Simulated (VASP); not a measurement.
# The cost of calculations on CeSb

The system is a crystal of composition CeSb. A run at the HSE06 level (2 atoms, 4×4×4 k mesh) finished in 44 min in VASP, with 1 MPI rank on an Intel Xeon.

Cell: 2 atoms, space group Fm-3m, edges of 4.525 Å, angles of 60°, 32.75 Å³ per atom. Single points with populations, computed with VASP 6.6.1. Settings: spin-polarised.

| Method | Basis | k mesh | Gap (eV) | Pressure (GPa) | Net moment (μB) | Wall time | Hardware | Notes |
| --- | --- | --- | --- | --- | --- | --- | --- | --- |
| PBE | PAW (Ce, Sb), 500 eV | 4×4×4 | none | −0.8 | 0.80 | 29 s | 1 MPI rank, Intel Xeon Platinum 8559C (Emerald Rapids) | also fields on a grid |
| r²SCAN | PAW (Ce, Sb), 800 eV | 8×8×8 | none | 0.7 | 0.96 | 12 min | 1 MPI rank, AMD EPYC (Zen 5) |  |
| HF | PAW (Ce, Sb), 400 eV | 4×4×4 | none | −25.2 | 0.03 | 29 min | 1 MPI rank, Intel Xeon |  |
| HSE06 | PAW (Ce, Sb), 400 eV | 4×4×4 | none | 0.1 | 0.92 | 44 min | 1 MPI rank, Intel Xeon |  |
| PBE0 | PAW (Ce, Sb), 400 eV | 4×4×4 | none | 1.7 | 1.09 | 23 min | 1 MPI rank, Intel Xeon Platinum 8488C (Sapphire Rapids) | also fields on a grid |

No ratio to PBE is drawn for r²SCAN, HSE06 or PBE0, since the runs differ in hardware and settings. The times of r²SCAN, HF, HSE06 and PBE0 include a first step with PBE, which took 3.3 min, 32 s, 30 s and 28 s.

The starting cell is the same as above. Relaxations of cell and atoms, computed with VASP 6.6.1. Further output: populations. Settings: spin-polarised.

| Method | Basis | k mesh | Relaxed volume (Å³/atom) | Gap (eV) | Net moment (μB) | Wall time | Hardware | Notes |
| --- | --- | --- | --- | --- | --- | --- | --- | --- |
| PBEsol+U | PAW (Ce, Sb), 500 eV | 12×12×12 | 29.68 | none | 0.00 | 12 min | 1 MPI rank, Intel Xeon | U = 5 eV on Ce |
| r²SCAN | PAW (Ce, Sb), 800 eV | 9×9×9 | 34.12 | none | 0.99 | 26 min | 1 MPI rank, AMD EPYC (Zen 5) |  |

No cost ratio is given, since the runs differ in hardware and settings. The time of r²SCAN includes a first relaxation with PBE, which took 2.6 min.

Each step of the HSE06 run was launched with `mpirun -np 1 vasp_std > vasp.out`.

Each time is the wall time of a single run on a shared host, where other jobs can slow it. Some runs may not have reached the lowest state. The results hold for the settings shown, and need not be converged.
